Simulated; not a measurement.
# Timings for InBSiF: HF and r²SCAN

InBSiF (SMILES F[Si][B][In]) has 4 atoms, and is taken here as neutral and with spin multiplicity 2. A run at the r²SCAN-D4/def2-SVP level (72 basis functions) needed 4.2 s, on 1 thread of an Intel Xeon 6975P-C (Granite Rapids). Every run below took under ten seconds.

Neighbour distances: In–B 2.41 Å, Si–F 1.67 Å, B–Si 1.81 Å. Single points, computed with an electronic-structure code. Settings: unrestricted. Hardware for each run: 1 thread of an Intel Xeon 6975P-C (Granite Rapids).
- r²SCAN-D4 (def2-SVP, 72 functions; no search from other starts; core potential): 4.2 s; energy −604.02325 hartree
- HF (STO-3G, 46 functions): 6.9 s; energy −6090.64407 hartree

No ratio is drawn from the two times, since the runs differ in settings. ⟨S²⟩ of the unrestricted determinant reaches 1.52, against 0.75 for a pure spin state.

The r²SCAN-D4/def2-SVP run was launched with `dft run input.yaml --threads 1 --pin off --max-ram 2610MiB --events-out events.jsonl --progress --plain --runs-dir runs`.

Times are wall-clock times, each measured once on a shared host, where other jobs can slow it. The times of the program are those of a development build of December 2026. Unless noted, its times include a search for a lower state from other starts. Results belong to these settings; their convergence is not shown here.
